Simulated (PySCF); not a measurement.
# How long does PBE0 take for C7H12Ge?

C7H12Ge (SMILES CC[CH2][GeH]1[CH]=CC=[CH]1) has 20 atoms, and is taken here as neutral and with spin multiplicity 1. An NMR calculation at the PBE0/pcSseg-1 level (220 basis functions) needed 2.3 min in PySCF, on 1 thread of an Intel Xeon at 2.5 GHz. Every run below took under five minutes.

Neighbour distances: Ge–C 1.95 to 1.96 Å, C–C 1.35 to 1.53 Å, Ge–H 1.54 Å, C–H 1.09 to 1.10 Å. NMR calculations, run with PySCF 2.14.0 (with in-house routines). Settings: pcSseg-1 (220 functions); density fitting. Each one ran with 1 thread of an Intel Xeon at 2.5 GHz.

| Method | Mean C shielding (ppm) | Mean H shielding (ppm) | HOMO–LUMO gap (eV) | Wall time | Notes |
| --- | --- | --- | --- | --- | --- |
| KT2 | 97.6 | 27.93 | 3.37 | 3.0 min |  |
| PBE0 | 92.8 | 28.02 | 5.30 | 2.3 min | also field gradients |

No cost ratio is given, since the runs differ in settings.

Each time is the wall time of a single run on a host shared with other jobs, which makes it rough. The results hold for the settings shown, and need not be converged.
